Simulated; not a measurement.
# Ca3SiO at 3 levels of theory: results, times and hardware

The system is a crystal of composition Ca3SiO. A run at the PBE0 level (20 atoms, 4×2×4 k mesh) finished in 5.9 min, on 6 threads of an Arm Neoverse V2.

Starting cell: 20 atoms, space group Pnma, edges of 6.666, 9.426 and 6.676 Å, angles of 90°, 20.98 Å³ per atom. Relaxations of cell and atoms, computed with an electronic-structure code. Settings: no spin polarisation.
- PBE (plane waves to 420 eV with PAW; 6×4×6 mesh): 45 min on 1 thread of an Intel Xeon at 2.5 GHz (Skylake/Cascade Lake); relaxed volume 21.06 Å³/atom, gap 0.18 eV
- r²SCAN (plane waves to 500 eV with PAW (an earlier set); 4×4×4 mesh): 3.4 min on 6 threads of an Arm Neoverse V2; relaxed volume 20.75 Å³/atom, gap 0.32 eV

No ratio is drawn from the two times, since the runs differ in hardware and settings.

Another cell: 20 atoms, space group Pnma, edges of 6.635, 9.391 and 6.660 Å, angles of 90°, 20.75 Å³ per atom. Single point with forces, stress, DOS, Bader charges, populations and fields on a grid, computed with an electronic-structure code. Settings: plane waves to 420 eV with PAW (an earlier set); a 4×2×4 k mesh; no spin polarisation. PBE0 took 5.9 min on 6 threads of an Arm Neoverse V2. Result: gap 1.14 eV, pressure 0.2 GPa, largest force 0.010 eV/Å.

The PBE0 run was launched with `dft run input.yaml --threads 6 --pin off --max-ram 14336MiB --backend cpu --events-out ev --progress --plain --runs-dir out`.

Times are wall-clock times, each measured once on a shared host, where other jobs can slow it. The times of the program are those of a development build of December 2026. Gaps are read on the k mesh, which can miss the band edges. The results hold for the settings shown, and need not be converged.
